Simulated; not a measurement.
# What r²SCAN and CCSD(T) cost for C6H5NOS

C6H5NOS (SMILES O=Cc1ccc(S)cn1) has 14 atoms, and is taken here as neutral and with spin multiplicity 1. A run at the CCSD(T)/def2-SVP level (155 basis functions) took 29 s, on 2 threads of an Intel Xeon 6975P-C (Granite Rapids).

Neighbour distances include: C–S 1.77 Å, C–O 1.21 Å, C–N 1.32 to 1.34 Å, C–C 1.39 to 1.49 Å. Single points, run with an electronic-structure code. Hardware for each run: 2 threads of an Intel Xeon 6975P-C (Granite Rapids).

| Method | Basis | Energy (hartree) | Correlation energy (hartree) | Wall time | Notes |
| --- | --- | --- | --- | --- | --- |
| MP2 | def2-TZVPP (360 functions) | −758.62556 | −1.53209 | 17 s | 13 frozen orbitals |
| CCSD(T) | def2-SVP (155 functions) | −757.88949 | −1.33996 | 29 s | 13 frozen orbitals |

No ratio is drawn from the two times, since the runs differ in settings.

Another geometry was used too. Neighbour distances include: C–S 1.75 Å, C–O 1.20 Å, C–N 1.31 to 1.33 Å, C–C 1.38 to 1.47 Å. Single point, run with an electronic-structure code. Settings: def2-SVP (155 functions); no search from other starts. r²SCAN-D4 took 2.6 s on 2 threads of an Intel Xeon 6975P-C (Granite Rapids). Result: energy −759.18777 hartree, HOMO–LUMO gap 3.22 eV.

The CCSD(T)/def2-SVP run was launched with `dft run input.yaml --threads 2 --pin off --max-ram 5220MiB --events-out events.jsonl --progress --plain --runs-dir runs`.

Times are wall-clock times, each measured once on a shared host, where other jobs can slow it. The times of the program are those of a development build of December 2026. Unless noted, its times include a search for a lower state from other starts. Results belong to these settings; their convergence is not shown here.
